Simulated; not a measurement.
# The cost of calculations on Al31P32

The system is a supercell of composition Al31P32 with a charge of −2 per cell. A run at the HSE06 level (63 atoms, 1×1×1 shifted k mesh) finished in 16 min, on 7 threads of an Arm Neoverse V2.

Cell: 63 atoms, edges of 10.940 Å, angles of 90°, 20.78 Å³ per atom. Single points with forces, populations and analysis of states, run with an electronic-structure code. Settings: a 1×1×1 shifted k mesh; spin-polarised; symmetry off. Each run used 7 threads of an Arm Neoverse V2.
- r²SCAN (plane waves to 500 eV with PAW): 2.7 min; gap 0.02 eV, largest force 0.405 eV/Å, net moment 1.00 μB
- HSE06 (plane waves to 420 eV with PAW): 16 min; largest force 0.359 eV/Å

No ratio is drawn from the two times, since the runs differ in settings. At one k point in this cell, the results of HSE06 may be off.

The HSE06 run was launched with `dft run in.yaml --threads 7 --pin off --max-ram 13300MiB --runs-dir r --events-out ev --progress --plain`.

Times are wall-clock times, each measured once on a host shared with other jobs, which makes it rough. The program was a development build of December 2026, and later builds may differ in speed. With spin, its times can include a search for a lower state. Gaps lie between the cell's highest filled and lowest empty level on the k mesh. Results belong to these settings; their convergence is not shown here.
